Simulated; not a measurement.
Timings for GaAl2P3O12: PBE and r²SCAN

The system is a crystal of composition GaAl2P3O12. A run at the r²SCAN level (18 atoms, 5×5×2 k mesh) needed 50 s, on 1 thread of an Intel Xeon Platinum 8559C (Emerald Rapids). Every run below took under a minute.

Cell: 18 atoms, space group C2, edges of 5.017, 5.017 and 11.132 Å, angles of 90.1°, 90.1° and 59.7°, 13.45 Å³ per atom. Single points with forces, stress, populations and field gradients, computed with an electronic-structure code. Settings: a 5×5×2 k mesh; no spin polarisation. Each one ran with 1 thread of an Intel Xeon Platinum 8559C (Emerald Rapids).

Method  Basis        Gap (eV)  Pressure (GPa)  Largest force (eV/Å)  Wall time
PBE     PAW, 420 eV  5.06      0.7             0.162                 24 s
r²SCAN  PAW, 500 eV  5.72      −4.7            0.503                 50 s

No ratio is drawn from the two times, since the runs differ in settings.

The r²SCAN run was launched with:
    dft run input.yaml --threads 1 --pin off --max-ram 2560MiB --backend cpu --events-out ev --progress --plain --runs-dir out

Each time is the wall time of a single run on a host shared with other jobs, which makes it rough. The program was a development build of December 2026, and later builds may differ in speed. Gaps are read on the k mesh, which can miss the band edges. The results hold for the settings shown, and need not be converged.
